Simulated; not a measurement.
# How long does CCSDT(Q) take for CAlGe?

CAlGe has 3 atoms, and is taken here as neutral and with spin multiplicity 6, which need not be its ground state. A run at the CCSDT(Q)/cc-pVDZ level (59 basis functions) finished in 66 s, on 1 thread of an Arm Neoverse N1. Every run below took under five minutes.

Neighbour distances: Al–Ge 2.47 Å, Ge–C 1.87 Å, Al–C 1.98 Å. Single points, run with an electronic-structure code. Settings: cc-pVDZ (59 functions). Each run used 1 thread of an Arm Neoverse N1.

| Method | Energy (hartree) | Correlation energy (hartree) | Wall time | Notes |
| --- | --- | --- | --- | --- |
| PBE | −2356.74109 | – | 11 s | unrestricted |
| revPBE | −2357.02316 | – | 11 s | unrestricted |
| r²SCAN | −2357.18339 | – | 15 s | unrestricted |
| HF | −2354.91468 | – | 6.5 s | unrestricted |
| B3LYP | −2357.29653 | – | 6.5 s | unrestricted |
| PBE0 | −2356.81962 | – | 7.0 s | unrestricted |
| ωB97M-V | −2357.09442 | – | 28 s | unrestricted |
| B2PLYP | −2356.65825 | – | 7.0 s | 20 frozen orbitals; unrestricted |
| RPA@PBE | −2355.23433 | −0.35320 | 16 s | 20 frozen orbitals; unrestricted |
| SC-NEVPT2(9,7) | −2355.08946 | – | 7.5 s | frozen core; restricted open-shell; density fitting |
| CCSD(T) | −2355.13676 | −0.22208 | 18 s | 20 frozen orbitals; unrestricted |
| CCSDT(Q) | −2355.13960 | −0.22491 | 66 s | 20 frozen orbitals; unrestricted |

No ratio to PBE is drawn for the higher levels, because of different settings or searches for a lower state. CCSDT(Q) lies 2.84 millihartree below CCSD(T).

The CCSDT(Q) run was launched with `dft run in.yaml --threads 1 --pin off --events-out ev --progress --plain --max-ram 2393MiB`.

Times are wall-clock times, each measured once on a host shared with other jobs, which makes it rough. The program was a development build of December 2026, and later builds may differ in speed. Unless noted, its times include a search for a lower state from other starts. The results hold for the settings shown, and need not be converged.
